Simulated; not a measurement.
The cost of calculations on C2H3FSSi

C2H3FSSi (SMILES FC1=C(S)[SiH2]1) has 8 atoms, and is taken here as neutral and with spin multiplicity 3, which need not be its ground state. A run at the r²SCAN50-D4/def2-TZVPD level (230 basis functions) needed 29 s, on 2 threads of an Arm Neoverse V1. Every run below took under five minutes.

Neighbour distances include: C–S 1.72 Å, Si–C 1.79 to 1.83 Å, C–F 1.32 Å, C–C 1.33 Å. Single points, run with an electronic-structure code. Each run used 2 threads of an Arm Neoverse V1.

Method       Basis                       Energy (hartree)  Wall time  Notes
RPBE         cc-pVTZ-DK (200 functions)  −867.14730        82 s       restricted open-shell
r²SCAN50-D4  def2-TZVPD (230 functions)  −865.20324        29 s       unrestricted

No cost ratio is given, since the runs differ in settings.

The r²SCAN50-D4/def2-TZVPD run was launched with:
    dft run in.yaml --threads 2 --pin off --events-out ev --progress --plain --max-ram 4352MiB

Times are wall-clock times, each measured once on a shared host, where other jobs can slow it. The program was a development build of December 2026, and later builds may differ in speed. Unless noted, its times include a search for a lower state from other starts. The results hold for the settings shown, and need not be converged.
